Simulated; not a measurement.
# How long does B2PLYP take for CoN?

CoN has 2 atoms, and is taken here as neutral and with spin multiplicity 1. A run at the B2PLYP/def2-QZVPP level (157 basis functions) finished in 24 s, on one NVIDIA H100 GPU and 2 threads of an AMD EPYC 7R13 (Zen 3). Every run below took under five minutes.

Neighbour distances: Co–N 1.50 Å. Single points, run with an electronic-structure code. Settings: unrestricted.

| Method | Basis | Energy (hartree) | Correlation energy (hartree) | Wall time | Hardware | Notes |
| --- | --- | --- | --- | --- | --- | --- |
| BLYP | def2-QZVPP (157 functions) | −1437.55925 | – | 41 s | 1 × NVIDIA H100 + 2 threads, AMD EPYC 7R13 (Zen 3) |  |
| PBE | def2-QZVPP (157 functions) | −1437.18437 | – | 23 s | 1 × NVIDIA H100 + 2 threads, AMD EPYC 7R13 (Zen 3) |  |
| B97M-V | def2-QZVPP (157 functions) | −1437.12359 | – | 27 s | 1 × NVIDIA H100 + 2 threads, AMD EPYC 7R13 (Zen 3) |  |
| r²SCAN | def2-QZVPP (157 functions) | −1437.40520 | – | 30 s | 1 × NVIDIA H100 + 2 threads, AMD EPYC 7R13 (Zen 3) |  |
| HF | def2-QZVPP (157 functions) | −1435.70680 | – | 76 s | 1 thread, AMD EPYC 7R13 (Zen 3) |  |
| B3LYP | def2-QZVPP (157 functions) | −1437.47288 | – | 48 s | 1 × NVIDIA H100 + 2 threads, AMD EPYC 7R13 (Zen 3) |  |
| PBE0 | def2-QZVPP (157 functions) | −1437.12460 | – | 14 s | 1 × NVIDIA H100 + 2 threads, AMD EPYC 7R13 (Zen 3) |  |
| ωB97M-V | def2-QZVPP (157 functions) | −1437.32139 | – | 55 s | 1 × NVIDIA H100 + 2 threads, AMD EPYC 7R13 (Zen 3) |  |
| B2PLYP | def2-QZVPP (157 functions) | −1437.10877 | – | 24 s | 1 × NVIDIA H100 + 2 threads, AMD EPYC 7R13 (Zen 3) | 10 frozen orbitals |
| MP2 | def2-SVP (45 functions) | −1435.73537 | −0.35162 | 3.2 s | 1 thread, Intel Xeon 6975P-C (Granite Rapids) | 10 frozen orbitals; no search from other starts; also forces |
| RPA@PBE | def2-SVP (45 functions) | −1435.96208 | −0.79671 | 18 s | 1 thread, Intel Xeon 6975P-C (Granite Rapids) | 10 frozen orbitals |

No ratio to PBE/def2-QZVPP is drawn for the higher levels, because of different hardware or settings or searches for a lower state. ⟨S²⟩ of the unrestricted determinant reaches 2.65, against 0.00 for a pure spin state.

The B2PLYP/def2-QZVPP run was launched with `dft run in.yaml --threads 2 --pin off --events-out ev --progress --plain --max-ram 24576MiB --backend cuda --devices 0, --max-vram 18GiB`.

Times are wall-clock times, each measured once on a shared host, where other jobs can slow it. Other jobs may have used the GPU too. The program was a development build of December 2026, and later builds may differ in speed. Unless noted, its times include a search for a lower state from other starts. Results belong to these settings; their convergence is not shown here.
